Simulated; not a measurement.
# What PBE and B3LYP cost for Mg2Al4O8

Mg2Al4O8 has 14 atoms, and is taken here with a charge of +1 and with spin multiplicity 2. A run at the B3LYP-D4/def2-SVP level (220 basis functions) took 11 s, on 6 threads of an Intel Xeon at 2.7 GHz, building on an earlier run. Every run below took under a minute.

Neighbour distances include: Al–Al 2.51 to 2.94 Å, Mg–Al 2.55 to 3.26 Å, Mg–Mg 2.99 Å, Al–O 1.71 to 2.00 Å. Single points, run with an electronic-structure code. Settings: def2-SVP (220 functions); unrestricted; no search from other starts. Each one ran with 6 threads of an Intel Xeon at 2.7 GHz.

| Method | Energy (hartree) | Wall time | Notes |
| --- | --- | --- | --- |
| PBE-D4 | −1969.89217 | 8.0 s | started from an earlier run |
| B3LYP-D4 | −1971.39172 | 11 s | started from an earlier run |
| PBE0-D4 | −1969.96297 | 16 s |  |

No ratio to PBE-D4 is drawn for B3LYP-D4 or PBE0-D4, because of different settings or a start from an earlier run.

The B3LYP-D4 run was launched with `dft run in.yaml --threads 6 --pin off --events-out ev --progress --plain --max-ram 7833MiB`.

Each time is the wall time of a single run on a host shared with other jobs, which makes it rough. The program was a development build of December 2026, and later builds may differ in speed. The results hold for the settings shown, and need not be converged.
